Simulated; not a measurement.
# CHFOSn at 3 levels of theory: results, times and hardware

CHFOSn has 5 atoms, and is taken here as neutral and with spin multiplicity 1. A run at the CCSD(T)/def2-TZVPP level (157 basis functions) took 68 s, on 1 thread of an Intel Xeon Platinum 8375C (Ice Lake). Every run below took under five minutes.

Neighbour distances: Sn–F 1.99 Å, Sn–C 2.69 Å, C–O 1.13 Å, Sn–H 1.81 Å. Single points, run with an electronic-structure code. Settings: core potential. Hardware for each run: 1 thread of an Intel Xeon Platinum 8375C (Ice Lake).
- PBE0 (def2-TZVPD, 182 functions; also forces): 6.0 s; energy −427.95865 hartree, HOMO–LUMO gap 4.90 eV, dipole 2.84 D
- CCSD(T) (def2-TZVPP, 157 functions; 7 frozen orbitals): 68 s; energy −427.18004 hartree, correlation energy −0.95753 hartree

No ratio is drawn from the two times, since the runs differ in settings.

Another geometry was used too. Neighbour distances: Sn–F 2.07 Å, Sn–C 2.48 Å, C–O 1.13 Å, Sn–H 2.12 Å. Single point, run with an electronic-structure code. Settings: def2-SVP (73 functions); no search from other starts; core potential. r²SCAN-D4 took 1.4 s on 1 thread of an Intel Xeon Platinum 8375C (Ice Lake). Result: energy −427.85859 hartree, HOMO–LUMO gap 3.43 eV.

The CCSD(T)/def2-TZVPP run was launched with `dft run input.yaml --threads 1 --pin off --max-ram 2610MiB --events-out events.jsonl --progress --plain --runs-dir runs`.

Times are wall-clock times, each measured once on a shared host, where other jobs can slow it. The program was a development build of December 2026, and later builds may differ in speed. Unless noted, its times include a search for a lower state from other starts. Results belong to these settings; their convergence is not shown here.
